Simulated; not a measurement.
# How long does HSE06 take for Li2HF?

The system is a periodic cell of composition Li2HF. A run at the HSE06 level (64 atoms, 1×1×1 shifted k mesh) needed 8.2 s, on one NVIDIA GB300 GPU and 8 threads of an Arm Neoverse V2.

Cell: 64 atoms, space group P1, edges of 8.008 Å, angles of 90°, 8.02 Å³ per atom. Single point with forces, populations and analysis of states, run with an electronic-structure code. Settings: plane waves to 420 eV with PAW; a 1×1×1 shifted k mesh; no spin polarisation; symmetry off. HSE06 took 8.2 s on one NVIDIA GB300 GPU and 8 threads of an Arm Neoverse V2. Result: gap 6.52 eV, largest force 0.018 eV/Å.

Starting cell: 64 atoms, space group P1, edges of 7.988 Å, angles of 90°, 7.96 Å³ per atom. Relaxation of the atoms and part of the cell, computed with an electronic-structure code. Further output: populations. Settings: plane waves to 420 eV with PAW; a 1×1×1 shifted k mesh; no spin polarisation; symmetry off. PBEsol took 5.8 s on one NVIDIA GB300 GPU and 8 threads of an Arm Neoverse V2. Result: relaxed volume 8.02 Å³/atom, gap 5.10 eV.

The HSE06 run was launched with `dft run in.yaml --threads 8 --pin off --max-ram 118750MiB --runs-dir r --events-out ev --progress --plain --backend cuda --devices 0,`.

Each time is the wall time of a single run on a host shared with other jobs, which makes it rough. Other jobs may have used the GPU too. The program was a development build of December 2026, and later builds may differ in speed. Gaps are read on the k mesh, which can miss the band edges. The 1×1×1 mesh is coarse, and a denser one would cost more. The results hold for the settings shown, and need not be converged.
